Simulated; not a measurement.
# How long does CCSD(T) take for C4H10Si2?

C4H10Si2 (SMILES C=C1[SiH2]CC[SiH2]1) has 16 atoms, and is taken here as neutral and with spin multiplicity 1. A run at the CCSD(T)/def2-SVP level (142 basis functions) took 18 s, on 4 threads of an Arm Neoverse V1. Every run below took under a minute.

Neighbour distances: Si–C 1.89 to 1.90 Å, C–C 1.34 to 1.55 Å, Si–H 1.49 to 1.50 Å, C–H 1.10 Å. Single points, computed with an electronic-structure code. Each one ran with 4 threads of an Arm Neoverse V1.

| Method | Basis | Energy (hartree) | Correlation energy (hartree) | Wall time | Notes |
| --- | --- | --- | --- | --- | --- |
| MP2 | def2-TZVPP (348 functions) | −736.13431 | −0.91064 | 9.3 s | 14 frozen orbitals |
| CCSD(T) | def2-SVP (142 functions) | −735.69586 | −0.84741 | 18 s | 14 frozen orbitals |

No ratio is drawn from the two times, since the runs differ in settings.

Another geometry was used too. Neighbour distances: Si–C 1.90 to 1.91 Å, C–C 1.33 to 1.53 Å, Si–H 1.47 Å, C–H 1.08 to 1.09 Å. Single point, run with an electronic-structure code. Settings: def2-SVP (142 functions); no search from other starts. r²SCAN-D4 took 1.9 s on 4 threads of an Arm Neoverse V1. Result: energy −736.95964 hartree.

The CCSD(T)/def2-SVP run was launched with `dft run input.yaml --threads 4 --pin off --max-ram 7830MiB --events-out events.jsonl --progress --plain --runs-dir runs`.

Each time is the wall time of a single run on a host shared with other jobs, which makes it rough. The program was a development build of December 2026, and later builds may differ in speed. Unless noted, its times include a search for a lower state from other starts. The results hold for the settings shown, and need not be converged.
